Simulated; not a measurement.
# How long does B2PLYP take for C2H3BrO2?

C2H3BrO2 (SMILES BrC1OCO1) has 8 atoms, and is taken here as neutral and with spin multiplicity 3, which need not be its ground state. A run at the B2PLYP/x2c-TZVPPall level (214 basis functions) took 69 s, on 4 threads of an Arm Neoverse V1.

Neighbour distances: C–Br 1.99 Å, C–O 1.39 to 1.42 Å, C–H 1.09 to 1.10 Å. Single points, run with an electronic-structure code. Settings: unrestricted. Each run used 4 threads of an Arm Neoverse V1.

| Method | Basis | Energy (hartree) | Wall time | Notes |
| --- | --- | --- | --- | --- |
| revPBE | pcseg-2 (205 functions) | −2802.22909 | 82 s |  |
| B2PLYP | x2c-TZVPPall (214 functions) | −2834.13674 | 69 s | 13 frozen orbitals |

No cost ratio is given, since the runs differ in settings.

The B2PLYP/x2c-TZVPPall run was launched with `dft run in.yaml --threads 4 --pin off --events-out ev --progress --plain --max-ram 10444MiB`.

Each time is the wall time of a single run on a shared host, where other jobs can slow it. The program was a development build of December 2026, and later builds may differ in speed. Unless noted, its times include a search for a lower state from other starts. The results hold for the settings shown, and need not be converged.
